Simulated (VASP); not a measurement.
# GaAl7Sb8 at 2 levels of theory: results, times and hardware

The system is an interface cell of composition GaAl7Sb8. A run at the HSE06 level (16 atoms, 4×4×1 k mesh) finished in 21 min in VASP, on one NVIDIA H100 GPU and 4 MPI ranks on an AMD EPYC 7R13 (Zen 3).

Cell: 16 atoms, edges of 4.354, 4.354 and 24.552 Å, angles of 90°. Single points with forces and stress, computed with VASP 6.6.1. Settings: plane waves to 400 eV with PAW (Al, Ga_d, Sb); no spin polarisation.

| Method | k mesh | Gap (eV) | Largest force (eV/Å) | Wall time | Hardware | Notes |
| --- | --- | --- | --- | --- | --- | --- |
| PBEsol | 6×6×1 | 0.95 | 0.022 | 3.2 min | 1 MPI rank, AMD EPYC (Zen 5) |  |
| HSE06 | 4×4×1 | 1.65 | 0.056 | 21 min | 1 × NVIDIA H100 + 4 MPI ranks, AMD EPYC 7R13 (Zen 3) | PRECFOCK = Fast |

No cost ratio is given, since the runs differ in hardware and settings. The time of HSE06 includes a first step with PBE, which took 41 s. A busy host probably lengthened the run of HSE06.

Each step of the HSE06 run was launched with `mpirun -np 4 vasp_std > vasp.out`.

Each time is the wall time of a single run on a shared host, where other jobs can slow it. Other jobs may have used the GPU too. Gaps lie between the cell's highest filled and lowest empty level on the k mesh. Results belong to these settings; their convergence is not shown here.
